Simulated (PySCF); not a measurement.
C15H13NO at 3 levels of theory: results, times and hardware

C15H13NO (SMILES O=C(C=Cc1ccccc1)Nc1ccccc1) has 30 atoms, and is taken here as neutral and with spin multiplicity 1. An NMR calculation at the B3LYP/pcSseg-1 level (354 basis functions) took 8.6 min in PySCF, on 1 thread of an Intel Xeon Platinum 8259CL (Cascade Lake).

Neighbour distances include: C–O 1.22 Å, C–N 1.37 to 1.40 Å, C–C 1.34 to 1.48 Å, N–H 1.01 Å. NMR calculations, computed with PySCF 2.14.0 (with in-house routines). Settings: pcSseg-1 (354 functions); density fitting. Each run used 1 thread of an Intel Xeon Platinum 8259CL (Cascade Lake).

Method  Mean C shielding (ppm)  Mean H shielding (ppm)  HOMO–LUMO gap (eV)  Wall time
PBE     48.6                    24.10                   2.79                11 min
B3LYP   44.9                    24.31                   4.13                8.6 min
PBE0    50.5                    24.06                   4.49                3.8 min

No ratio to PBE is drawn for B3LYP or PBE0, because of possibly different loads on the hosts. A busy host probably lengthened the runs of PBE and B3LYP.

Each time is the wall time of a single run on a host shared with other jobs, which makes it rough. Results belong to these settings; their convergence is not shown here.
